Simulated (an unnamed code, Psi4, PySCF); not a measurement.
How long does CCSD(T) take for BPH3F3?

BPH3F3 (SMILES [BH3-][P+](F)(F)F) has 8 atoms, and is taken here as neutral and with spin multiplicity 1. A run at the CCSD(T)/def2-TZVPP level (208 basis functions) needed 77 s in the unnamed code, on 4 threads of an Arm Neoverse V2.

Neighbour distances: P–F 1.54 Å, B–P 1.84 Å, B–H 1.21 Å. Single points, computed with the unnamed code. Hardware for each run: 4 threads of an Arm Neoverse V2.

Method      Basis                       Energy (hartree)  Correlation energy (hartree)  HOMO–LUMO gap (eV)  Dipole (D)  Wall time  Notes
BLYP-D4     def2-TZVPP (208 functions)  −667.76586        –                             7.50                –           1.1 s
revPBE-D4   def2-TZVPP (208 functions)  −667.63314        –                             7.53                –           1.1 s
B97M-V      def2-TZVPP (208 functions)  −667.61494        –                             8.18                –           4.6 s
r²SCAN-D4   def2-TZVPP (208 functions)  −667.63929        –                             8.15                1.66        2.6 s      also forces
HSE06-D4    def2-TZVPP (208 functions)  −667.33070        –                             9.08                –           1.6 s
PBE0-D4     def2-TZVPP (208 functions)  −667.35170        –                             9.87                –           1.4 s
r²SCAN0-D4  def2-TZVPP (208 functions)  −667.59246        –                             10.30               –           2.5 s
B2PLYP      def2-TZVPP (208 functions)  −667.49012        –                             –                   –           2.7 s      9 frozen orbitals
MP2         def2-QZVPP (388 functions)  −666.88776        −1.12162                      –                   –           12 s       9 frozen orbitals
RPA@PBE     def2-TZVPP (208 functions)  −667.26669        −1.59918                      –                   –           2.8 s      9 frozen orbitals
CCSD(T)     def2-TZVPP (208 functions)  −666.82278        −1.08350                      –                   –           77 s       9 frozen orbitals

With matching settings and hardware, B2PLYP/def2-TZVPP took about 2.5 times as long as BLYP-D4/def2-TZVPP, RPA@PBE/def2-TZVPP about 2.5 times and CCSD(T)/def2-TZVPP about 70 times. No ratio to BLYP-D4/def2-TZVPP is drawn for r²SCAN-D4/def2-TZVPP or MP2/def2-QZVPP, since the runs differ in settings.

Another geometry was used too. Neighbour distances: P–F 1.59 Å, B–P 1.87 Å, B–H 1.18 Å. Single point, computed with PySCF 2.14.0. Settings: 6-31G* (80 functions), G₀W₀@TPSSh. Result: HOMO–LUMO gap 14.26 eV.

The GW gap is that between quasiparticle levels.

Another geometry was used too. Neighbour distances: P–F 1.54 Å, B–P 1.83 Å, B–H 1.21 Å. Single points, computed with Psi4 1.11. Settings: 6-31G* (80 functions).

Method   Energy (hartree)  Correlation energy (hartree)  HOMO–LUMO gap (eV)  Dipole (D)  Notes
SVWN5    −664.13005        –                             7.50                1.75        also forces
M06-L    −667.54617        –                             8.30                1.97        also forces
HF       −665.52825        –                             17.42               2.00
TPSSh    −667.59779        –                             8.89                1.96        also forces
B2PLYP   −667.18028        –                             –                   –           9 frozen orbitals; density fitting for correlation
MP2      −666.24243        −0.71418                      –                   –           9 frozen orbitals
MP3      −666.25126        −0.72301                      –                   –           9 frozen orbitals
CCSD(T)  −666.28246        −0.75421                      –                   –           9 frozen orbitals

MP2 gives 95 % of the correlation energy of CCSD(T).

Neighbour distances at the start: P–F 1.59 Å, B–P 1.84 Å, B–H 1.22 to 1.23 Å. Geometry optimisations, run with the unnamed code.

Method     Basis                       Energy (hartree)  Dipole (D)  Wall time  Hardware                                                 Notes
PBE-D4     def2-SVP (89 functions)     −666.76657        1.36        10 s       4 threads, Intel Xeon at 2.5 GHz (Skylake/Cascade Lake)
r²SCAN-D4  def2-TZVPP (208 functions)  −667.63935        1.60        53 s       4 threads, Intel Xeon at 2.5 GHz (Skylake/Cascade Lake)
PBE0-D4    def2-TZVPP (208 functions)  −667.35170        1.62        64 s       4 threads, Intel Xeon at 2.5 GHz (Skylake/Cascade Lake)
B2PLYP     def2-TZVPP (208 functions)  −667.49027        –           90 s       4 threads, Arm Neoverse V2                               9 frozen orbitals

No ratio to PBE-D4/def2-SVP is drawn for r²SCAN-D4/def2-TZVPP, PBE0-D4/def2-TZVPP or B2PLYP/def2-TZVPP, since the runs differ in hardware or settings.

The CCSD(T)/def2-TZVPP run was launched with:
    dft run in.yaml --threads 4 --pin off --events-out ev --progress --plain --max-ram 10444MiB

Times are wall-clock times, each measured once on a shared host, where other jobs can slow it. The unnamed code was a development build of December 2026, and later builds may differ in speed. Unless noted, its times include a search for a lower state from other starts. Results belong to these settings; their convergence is not shown here.
